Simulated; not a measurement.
# The cost of calculations on BSiH4O

BSiH4O has 7 atoms, and is taken here as neutral and with spin multiplicity 2. A run at the CCSD(T)/def2-TZVPP level (160 basis functions) finished in 71 s, on 2 threads of an Arm Neoverse V1. Every run below took under five minutes.

Neighbour distances: B–Si 2.02 Å, B–O 1.37 Å, O–H 0.96 Å, B–H 1.21 Å. No bond of normal length joins BSiH2O, H and H, which come within 0.81 Å. Single points, run with an electronic-structure code. Settings: def2-TZVPP (160 functions); unrestricted. Hardware for each run: 2 threads of an Arm Neoverse V1.
- PBE-D4: 2.9 s; energy −391.67307 hartree
- r²SCAN-D4: 6.5 s; energy −391.85844 hartree
- B3LYP-D4: 3.6 s; energy −391.97848 hartree
- PBE0-D4: 3.4 s; energy −391.70366 hartree
- ωB97M-V: 12 s; energy −391.87320 hartree
- CCSD(T) (7 frozen orbitals): 71 s; energy −391.29106 hartree, correlation energy −0.51173 hartree

No ratio to PBE-D4 is drawn for the higher levels, because of different settings or searches for a lower state.

The CCSD(T) run was launched with `dft run in.yaml --threads 2 --pin off --events-out ev --progress --plain --max-ram 4352MiB`.

Times are wall-clock times, each measured once on a host shared with other jobs, which makes it rough. The times of the program are those of a development build of December 2026. Unless noted, its times include a search for a lower state from other starts. Results belong to these settings; their convergence is not shown here.
